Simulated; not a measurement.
# Timings for SiNH3Br: ωB97M-V and PBE0

SiNH3Br (SMILES N[SiH]Br) has 6 atoms, and is taken here as neutral and with spin multiplicity 2. A run at the PBE0/def2-TZVPD level (164 basis functions) took 4.5 s, on 2 threads of an Arm Neoverse V1. Every run below took under five minutes.

Neighbour distances at the start: Si–Br 2.27 Å, Si–N 1.74 Å, Si–H 1.52 Å, N–H 1.02 Å. Geometry optimisation, computed with an electronic-structure code. Settings: def2-SVP (79 functions); unrestricted. ωB97M-V took 2.6 min on 1 thread of an Intel Xeon Platinum 8259CL (Cascade Lake). Result: energy −2919.58960 hartree, dipole 2.86 D.

Another geometry was used too. Neighbour distances: Si–Br 2.12 Å, Si–N 1.65 Å, Si–H 1.47 Å, N–H 1.02 Å. Single point, run with an electronic-structure code. Settings: def2-TZVPD (164 functions); unrestricted; no search from other starts. PBE0 took 4.5 s on 2 threads of an Arm Neoverse V1. Result: energy −2919.74662 hartree.

The PBE0/def2-TZVPD run was launched with `dft run input.yaml --threads 2 --pin off --max-ram 4350MiB --events-out events.jsonl --progress --plain --runs-dir runs`.

Each time is the wall time of a single run on a shared host, where other jobs can slow it. The times of the program are those of a development build of December 2026. Unless noted, its times include a search for a lower state from other starts. Results belong to these settings; their convergence is not shown here.
